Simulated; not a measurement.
# How long does r²SCAN take for C3H8BNO?

C3H8BNO (SMILES BC1COC1N) has 14 atoms, and is taken here as neutral and with spin multiplicity 1. A run at the r²SCAN-D4/def2-SVP level (124 basis functions) needed 1.1 s, on 2 threads of an Intel Xeon 6975P-C (Granite Rapids). Every run below took under ten seconds.

Neighbour distances include: C–O 1.42 to 1.43 Å, C–N 1.44 Å, C–C 1.54 to 1.55 Å, B–C 1.56 Å. Single points, computed with an electronic-structure code. Each one ran with 2 threads of an Intel Xeon 6975P-C (Granite Rapids).
- r²SCAN-D4 (def2-SVP, 124 functions; no search from other starts): 1.1 s; energy −273.51627 hartree, HOMO–LUMO gap 3.40 eV
- HF (STO-3G, 38 functions): 0.18 s; energy −268.78720 hartree

No cost ratio is given, since the runs differ in settings.

The r²SCAN-D4/def2-SVP run was launched with `dft run input.yaml --threads 2 --pin off --max-ram 5220MiB --events-out events.jsonl --progress --plain --runs-dir runs`.

Times are wall-clock times, each measured once on a shared host, where other jobs can slow it. The times of the program are those of a development build of December 2026. Unless noted, its times include a search for a lower state from other starts. Results belong to these settings; their convergence is not shown here.
